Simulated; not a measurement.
How long does CCSD(T) take for C2H8Ge2?

C2H8Ge2 (SMILES C=[C]([GeH3])[GeH3]) has 12 atoms, and is taken here as neutral and with spin multiplicity 1. A run at the CCSD(T)/def2-SVP level (132 basis functions) finished in 28 s, on 2 threads of an Intel Xeon Platinum 8259CL (Cascade Lake).

Neighbour distances: Ge–C 1.96 to 1.97 Å, C–C 1.34 Å, Ge–H 1.54 Å, C–H 1.10 Å. Single points, computed with an electronic-structure code. Each run used 2 threads of an Intel Xeon Platinum 8259CL (Cascade Lake).

Method   Basis                       Energy (hartree)  Correlation energy (hartree)  Wall time  Notes
MP2      def2-TZVPP (270 functions)  −4231.96855       −0.85608                      13 s       20 frozen orbitals
CCSD(T)  def2-SVP (132 functions)    −4231.30443       −0.80649                      28 s       20 frozen orbitals

No cost ratio is given, since the runs differ in settings.

Another geometry was used too. Neighbour distances: Ge–C 1.95 to 1.96 Å, C–C 1.33 Å, Ge–H 1.49 to 1.50 Å, C–H 1.08 Å. Single point, run with an electronic-structure code. Settings: def2-SVP (132 functions); no search from other starts. r²SCAN-D4 took 2.3 s on 2 threads of an Intel Xeon Platinum 8259CL (Cascade Lake). Result: energy −4234.33442 hartree, HOMO–LUMO gap 5.63 eV.

The CCSD(T)/def2-SVP run was launched with:
    dft run input.yaml --threads 2 --pin off --max-ram 5220MiB --events-out events.jsonl --progress --plain --runs-dir runs

Each time is the wall time of a single run on a shared host, where other jobs can slow it. The times of the program are those of a development build of December 2026. Unless noted, its times include a search for a lower state from other starts. Results belong to these settings; their convergence is not shown here.
